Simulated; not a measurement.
# Si2PH2F: results and run times by method

Si2PH2F (SMILES F[Si]=[Si]=[PH2+]) has 6 atoms, and is taken here with a charge of +1 and with spin multiplicity 2. A run at the r²SCAN-D4/def2-SVP level (78 basis functions) finished in 4.5 s, on 1 thread of an Intel Xeon at 2.7 GHz. Every run below took under ten seconds.

Neighbour distances: Si–P 2.25 Å, Si–Si 2.28 Å, Si–F 1.63 Å, P–H 1.41 Å. Single points, computed with an electronic-structure code. Settings: unrestricted. Each one ran with 1 thread of an Intel Xeon at 2.7 GHz.

| Method | Basis | Energy (hartree) | Wall time | Notes |
| --- | --- | --- | --- | --- |
| r²SCAN-D4 | def2-SVP (78 functions) | −1020.55629 | 4.5 s | no search from other starts |
| HF | STO-3G (34 functions) | −1007.09459 | 2.7 s |  |

No cost ratio is given, since the runs differ in settings.

The r²SCAN-D4/def2-SVP run was launched with `dft run input.yaml --threads 1 --pin off --max-ram 2610MiB --events-out events.jsonl --progress --plain --runs-dir runs`.

Each time is the wall time of a single run on a shared host, where other jobs can slow it. The times of the program are those of a development build of December 2026. Unless noted, its times include a search for a lower state from other starts. The results hold for the settings shown, and need not be converged.
